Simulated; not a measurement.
# How long does CCSD(T) take for C3H11NSi?

C3H11NSi (SMILES CC(C)(N)[SiH3]) has 16 atoms, and is taken here as neutral and with spin multiplicity 1. A run at the CCSD(T)/def2-SVP level (129 basis functions) took 9.9 s, on 2 threads of an Intel Xeon 6975P-C (Granite Rapids). Every run below took under a minute.

Neighbour distances include: Si–C 1.93 Å, C–N 1.48 Å, C–C 1.54 Å, Si–H 1.50 Å. Single points, computed with an electronic-structure code. Hardware for each run: 2 threads of an Intel Xeon 6975P-C (Granite Rapids).

| Method | Basis | Energy (hartree) | Correlation energy (hartree) | Wall time | Notes |
| --- | --- | --- | --- | --- | --- |
| MP2 | def2-TZVPP (320 functions) | −464.33648 | −0.88296 | 9.0 s | 9 frozen orbitals |
| CCSD(T) | def2-SVP (129 functions) | −463.97092 | −0.81316 | 9.9 s | 9 frozen orbitals |

No cost ratio is given, since the runs differ in settings.

Another geometry was used too. Neighbour distances include: Si–C 1.93 Å, C–N 1.47 Å, C–C 1.53 Å, Si–H 1.46 to 1.47 Å. Single point, computed with an electronic-structure code. Settings: def2-SVP (129 functions); no search from other starts. r²SCAN-D4 took 1.6 s on 2 threads of an Intel Xeon 6975P-C (Granite Rapids). Result: energy −464.81481 hartree, HOMO–LUMO gap 5.65 eV.

The CCSD(T)/def2-SVP run was launched with `dft run input.yaml --threads 2 --pin off --max-ram 5220MiB --events-out events.jsonl --progress --plain --runs-dir runs`.

Each time is the wall time of a single run on a host shared with other jobs, which makes it rough. The times of the program are those of a development build of December 2026. Unless noted, its times include a search for a lower state from other starts. Results belong to these settings; their convergence is not shown here.
